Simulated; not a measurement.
What PBE and CCSD(T) cost for CH9BFN

CH9BFN has 13 atoms, and is taken here as neutral and with spin multiplicity 1. A run at the CCSD(T)/def2-TZVPP level (250 basis functions) finished in 2.5 min, on 4 threads of an Intel Xeon at 2.5 GHz. Every run below took under five minutes.

Neighbour distances include: B–N 1.56 Å, B–C 1.88 Å, N–H 1.01 to 1.15 Å, C–H 1.09 to 1.22 Å. No bond of normal length joins CH9BN and F, which come within 1.28 Å. The geometry comes from a search for a transition state. Single points, run with an electronic-structure code. Hardware for each run: 4 threads of an Intel Xeon at 2.5 GHz.

Method     Basis                       Energy (hartree)  Correlation energy (hartree)  HOMO–LUMO gap (eV)  Wall time  Notes
LDA        def2-TZVPP (250 functions)  −221.24698        –                             –                   2.5 s
PBE-D4     def2-TZVPP (250 functions)  −222.77631        –                             –                   3.9 s
B97M-V     def2-TZVPP (250 functions)  −222.99513        –                             –                   11 s
r²SCAN-D4  def2-TZVPP (250 functions)  −222.92332        –                             –                   6.5 s
HF         STO-3G (29 functions)       −218.62542        –                             –                   0.56 s
B3LYP-D4   def2-TZVPP (250 functions)  −223.06566        –                             –                   4.8 s
PBE0-D4    def2-TZVPP (250 functions)  −222.79335        –                             9.09                4.7 s
ωB97M-V    def2-TZVPP (250 functions)  −222.92719        –                             –                   11 s
B2PLYP     def2-TZVPP (250 functions)  −222.86432        –                             –                   11 s       4 frozen orbitals
MP2        def2-QZVPP (498 functions)  −222.62342        −0.90304                      –                   53 s       4 frozen orbitals
RPA@PBE    def2-TZVPP (250 functions)  −223.03684        −1.37508                      –                   11 s       4 frozen orbitals
CCSD(T)    def2-TZVPP (250 functions)  −222.61777        −0.90817                      –                   2.5 min    4 frozen orbitals

On like hardware and at like settings, B2PLYP/def2-TZVPP took about 2.7 times as long as PBE-D4/def2-TZVPP, RPA@PBE/def2-TZVPP about 2.7 times and CCSD(T)/def2-TZVPP about 39 times. No ratio to PBE-D4/def2-TZVPP is drawn for MP2/def2-QZVPP, since the runs differ in settings.

The CCSD(T)/def2-TZVPP run was launched with:
    dft run in.yaml --threads 4 --pin off --events-out ev --progress --plain --max-ram 9574MiB

Times are wall-clock times, each measured once on a shared host, where other jobs can slow it. The program was a development build of December 2026, and later builds may differ in speed. Unless noted, its times include a search for a lower state from other starts. Results belong to these settings; their convergence is not shown here.
